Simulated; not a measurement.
# Zn4H14Se4 at 2 levels of theory: results, times and hardware

Zn4H14Se4 has 22 atoms, and is taken here as neutral and with spin multiplicity 3, which need not be its ground state. A run at the PBE0-D4/def2-TZVP level (468 basis functions) needed 10 s, on one NVIDIA H100 GPU and 2 threads of an AMD EPYC 7R13 (Zen 3). Every run below took under a minute.

Neighbour distances: Zn–Se 2.58 to 2.60 Å, Se–H 1.47 to 1.48 Å, Zn–H 1.55 to 1.59 Å. No bond of normal length joins Zn3H7Se and ZnH7Se3, which come within 2.62 Å. Single points, run with an electronic-structure code. Settings: def2-TZVP (468 functions); unrestricted; no search from other starts; density fitting. Each run used one NVIDIA H100 GPU and 2 threads of an AMD EPYC 7R13 (Zen 3).
- PBE-D4 (started from an earlier run): 9.0 s; energy −16729.48644 hartree
- PBE0-D4: 10 s; energy −16729.85586 hartree

No ratio is drawn from the two times, since the runs differ in settings.

The PBE0-D4 run was launched with `dft run in.yaml --threads 2 --pin off --events-out ev --progress --plain --max-ram 32768MiB --backend cuda --devices 0, --max-vram 18GiB`.

Each time is the wall time of a single run on a shared host, where other jobs can slow it. Other jobs may have used the GPU too. The program was a development build of December 2026, and later builds may differ in speed. The results hold for the settings shown, and need not be converged.
